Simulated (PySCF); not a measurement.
# What BLYP and B3LYP cost for C4H4Cl

C4H4Cl (SMILES C[c+]1cc1Cl) has 9 atoms, and is taken here with a charge of +1 and with spin multiplicity 1. A run at the B3LYP-D3(BJ)/ma-def2-SVP level (114 basis functions) needed 2.5 s in PySCF, on 1 thread of an Arm Neoverse V1.

Neighbour distances: C–Cl 1.64 Å, C–C 1.36 to 1.45 Å, C–H 1.09 to 1.10 Å. Single points, run with PySCF 2.14.0 (with in-house routines). Settings: ma-def2-SVP (114 functions); density fitting. Hardware for each run: 1 thread of an Arm Neoverse V1.

| Method | Energy (hartree) | HOMO–LUMO gap (eV) | Wall time |
| --- | --- | --- | --- |
| BLYP-D3(BJ) | −614.36083 | 5.05 | 5.5 s |
| B3LYP-D3(BJ) | −614.44453 | 7.04 | 2.5 s |

No cost ratio is given, because of a very short run.

Times are wall-clock times, each measured once on a host shared with other jobs, which makes it rough. Results belong to these settings; their convergence is not shown here.
